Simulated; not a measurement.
# C4H4FNO2: results and run times by method

C4H4FNO2 (SMILES C=NC(F)=CC(=O)O) has 12 atoms, and is taken here as neutral and with spin multiplicity 1. A run at the CCSD(T)/def2-SVP level (132 basis functions) needed 23 s, on 4 threads of an Arm Neoverse V2. Every run below took under a minute.

Neighbour distances include: C–F 1.34 Å, C–O 1.21 to 1.36 Å, C–N 1.28 to 1.37 Å, C–C 1.35 to 1.47 Å. Single points, run with an electronic-structure code. Each one ran with 4 threads of an Arm Neoverse V2.
- MP2 (def2-TZVPP, 304 functions; 8 frozen orbitals): 6.0 s; energy −459.10285 hartree, correlation energy −1.52766 hartree
- CCSD(T) (def2-SVP, 132 functions; 8 frozen orbitals): 23 s; energy −458.32734 hartree, correlation energy −1.29721 hartree

No ratio is drawn from the two times, since the runs differ in settings.

Another geometry was used too. Neighbour distances include: C–F 1.35 Å, C–O 1.21 to 1.34 Å, C–N 1.26 to 1.36 Å, C–C 1.34 to 1.47 Å. Single point, run with an electronic-structure code. Settings: def2-SVP (132 functions); no search from other starts. r²SCAN-D4 took 1.4 s on 4 threads of an Arm Neoverse V2. Result: energy −459.26801 hartree.

The CCSD(T)/def2-SVP run was launched with `dft run input.yaml --threads 4 --pin off --max-ram 7830MiB --events-out events.jsonl --progress --plain --runs-dir runs`.

Times are wall-clock times, each measured once on a shared host, where other jobs can slow it. The program was a development build of December 2026, and later builds may differ in speed. Unless noted, its times include a search for a lower state from other starts. The results hold for the settings shown, and need not be converged.
